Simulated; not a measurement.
# The cost of calculations on C3H9Ti

C3H9Ti has 13 atoms, and is taken here with a charge of +1 and with spin multiplicity 1. A run at the PBE0-D4/def2-TZVP level (192 basis functions) took 2.6 s, on 4 threads of an Arm Neoverse V1. Every run below took under ten seconds.

Neighbour distances: Ti–C 2.07 Å, C–H 1.11 to 1.12 Å. Single points, computed with an electronic-structure code. Settings: def2-TZVP (192 functions); no search from other starts. Each one ran with 4 threads of an Arm Neoverse V1.

| Method | Energy (hartree) | HOMO–LUMO gap (eV) | Wall time | Notes |
| --- | --- | --- | --- | --- |
| PBE-D4 | −968.54843 | 2.17 | 1.9 s | started from an earlier run |
| BHLYP-D4 | −968.80217 | 6.92 | 3.6 s | started from an earlier run |
| PBE0-D4 | −968.57264 | 4.66 | 2.6 s |  |

No ratio to PBE-D4 is drawn for BHLYP-D4 or PBE0-D4, because of different settings or a start from an earlier run.

The PBE0-D4 run was launched with `dft run in.yaml --threads 4 --pin off --events-out ev --progress --plain --max-ram 4787MiB`.

Times are wall-clock times, each measured once on a host shared with other jobs, which makes it rough. The program was a development build of December 2026, and later builds may differ in speed. The results hold for the settings shown, and need not be converged.
